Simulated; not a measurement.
# The cost of calculations on GeSi6

GeSi6 has 7 atoms, and is taken here with a charge of −1 and with spin multiplicity 2. A run at the PBE0-D4/def2-TZVPD level (312 basis functions) needed 28 s, on 4 threads of an Arm Neoverse V1. Every run below took under a minute.

Neighbour distances: Ge–Si 2.59 to 2.61 Å, Si–Si 2.44 to 2.52 Å. Single points, computed with an electronic-structure code. Settings: def2-TZVPD (312 functions); unrestricted; no search from other starts. Hardware for each run: 4 threads of an Arm Neoverse V1.

| Method | Energy (hartree) | Wall time | Notes |
| --- | --- | --- | --- |
| PBE-D4 | −3812.95571 | 14 s | started from an earlier run |
| r²SCAN-D4 | −3813.93986 | 37 s | started from an earlier run |
| PBE0-D4 | −3813.13670 | 28 s |  |

No ratio to PBE-D4 is drawn for r²SCAN-D4 or PBE0-D4, because of different settings or a start from an earlier run. The highest filled level lies above zero in at least one run, where the extra charge is then held only by the finite basis.

The PBE0-D4 run was launched with `dft run in.yaml --threads 4 --pin off --events-out ev --progress --plain --max-ram 4787MiB`.

Times are wall-clock times, each measured once on a shared host, where other jobs can slow it. The program was a development build of December 2026, and later builds may differ in speed. Results belong to these settings; their convergence is not shown here.
